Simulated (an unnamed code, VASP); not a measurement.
# The cost of calculations on Rb3OCl

The system is a crystal of composition Rb3OCl. A run at the HSE06 level (5 atoms, 4×4×4 k mesh) finished in 41 s in the unnamed code, on 4 threads of an Arm Neoverse V1.

Cell: 5 atoms, space group Pm-3m, edges of 5.428 Å, angles of 90°, 31.99 Å³ per atom. Single points with forces and stress, run with the unnamed code. Settings: no spin polarisation.

| Method | Basis | k mesh | Gap (eV) | Pressure (GPa) | Wall time | Hardware | Notes |
| --- | --- | --- | --- | --- | --- | --- | --- |
| PBE | PAW, 420 eV | 6×6×6 | 0.51 | 0.9 | 2.9 s | 4 threads, Arm Neoverse V1 | also bands on a path |
| r²SCAN | PAW, 500 eV | 4×4×4 | 0.86 | 0.0 | 3.5 s | 2 threads, Arm Neoverse V2 |  |
| HSE06 | PAW, 420 eV | 4×4×4 | 1.66 | 0.3 | 41 s | 4 threads, Arm Neoverse V1 | also bands on a path |
| PBE0 | PAW, 420 eV | 4×4×4 | 2.39 | 0.3 | 41 s | 4 threads, Arm Neoverse V1 | also bands on a path |

No ratio to PBE is drawn for r²SCAN, HSE06 or PBE0, since the runs differ in hardware or settings.

Starting cell: 5 atoms, space group Pm-3m, edges of 5.534 Å, angles of 90°, 33.89 Å³ per atom. Relaxations of cell and atoms, computed with VASP 6.6.1. Settings: no spin polarisation.

| Method | Basis | k mesh | Relaxed volume (Å³/atom) | Gap (eV) | Hardware |
| --- | --- | --- | --- | --- | --- |
| PBEsol | PAW (Cl, O, Rb_sv), 600 eV | 4×4×4 | 31.63 | 0.46 | 1 MPI rank, Intel Xeon Platinum 8481C (Sapphire Rapids) |
| r²SCAN | PAW (Cl, O, Rb_sv), 660 eV | 6×6×6 | 32.23 | 0.85 | 1 MPI rank, AMD EPYC (Zen 5) |

The HSE06 run was launched with `dft run input.yaml --threads 4 --pin off --max-ram 5529MiB --backend cpu --events-out ev --progress --plain --runs-dir out`.

Times are wall-clock times, each measured once on a shared host, where other jobs can slow it. The times of the unnamed code are those of a development build of December 2026. Gaps are read on the k mesh, which can miss the band edges. Results belong to these settings; their convergence is not shown here.
